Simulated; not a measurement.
# C2H7CuSn: results and run times by method

C2H7CuSn has 11 atoms, and is taken here as neutral and with spin multiplicity 1. A run at the r²SCAN-D4/def2-SVP level (120 basis functions) took 2.5 s, on 2 threads of an Arm Neoverse V2. Every run below took under ten seconds.

Neighbour distances include: Cu–Sn 2.59 Å, Sn–C 2.25 Å, Cu–C 1.99 Å, Cu–H 1.47 Å. Single points, run with an electronic-structure code. Hardware for each run: 2 threads of an Arm Neoverse V2.

| Method | Basis | Energy (hartree) | Wall time | Notes |
| --- | --- | --- | --- | --- |
| r²SCAN-D4 | def2-SVP (120 functions) | −1934.93687 | 2.5 s | no search from other starts; core potential |
| HF | STO-3G (62 functions) | −7662.44238 | 6.0 s |  |

No ratio is drawn from the two times, since the runs differ in settings.

The r²SCAN-D4/def2-SVP run was launched with `dft run input.yaml --threads 2 --pin off --max-ram 4350MiB --events-out events.jsonl --progress --plain --runs-dir runs`.

Times are wall-clock times, each measured once on a shared host, where other jobs can slow it. The times of the program are those of a development build of December 2026. Unless noted, its times include a search for a lower state from other starts. The results hold for the settings shown, and need not be converged.
